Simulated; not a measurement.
# C4H2BrFSe: results and run times by method

C4H2BrFSe (SMILES Fc1cc(Br)c[se]1) has 9 atoms, and is taken here as neutral and with spin multiplicity 1. A run at the CCSD(T)/def2-SVP level (144 basis functions) needed 2.0 min, on 2 threads of an Intel Xeon at 2.5 GHz (Skylake/Cascade Lake).

Neighbour distances include: C–Br 1.88 Å, C–Se 1.86 to 1.87 Å, C–F 1.32 Å, C–C 1.36 to 1.43 Å. Single points, run with an electronic-structure code. Each run used 2 threads of an Intel Xeon at 2.5 GHz (Skylake/Cascade Lake).

| Method | Basis | Energy (hartree) | Correlation energy (hartree) | Wall time | Notes |
| --- | --- | --- | --- | --- | --- |
| MP2 | def2-TZVPP (279 functions) | −5225.80488 | −1.42226 | 43 s | 23 frozen orbitals |
| CCSD(T) | def2-SVP (144 functions) | −5224.69320 | −1.22336 | 2.0 min | 23 frozen orbitals |

No cost ratio is given, since the runs differ in settings.

Another geometry was used too. Neighbour distances include: C–Br 1.89 Å, C–Se 1.86 to 1.87 Å, C–F 1.33 Å, C–C 1.35 to 1.42 Å. Single point, run with an electronic-structure code. Settings: def2-SVP (144 functions); no search from other starts. r²SCAN-D4 took 6.9 s on 2 threads of an Intel Xeon at 2.5 GHz (Skylake/Cascade Lake). Result: energy −5228.20987 hartree, HOMO–LUMO gap 4.35 eV.

The CCSD(T)/def2-SVP run was launched with `dft run input.yaml --threads 2 --pin off --max-ram 5220MiB --events-out events.jsonl --progress --plain --runs-dir runs`.

Times are wall-clock times, each measured once on a host shared with other jobs, which makes it rough. The program was a development build of December 2026, and later builds may differ in speed. Unless noted, its times include a search for a lower state from other starts. Results belong to these settings; their convergence is not shown here.
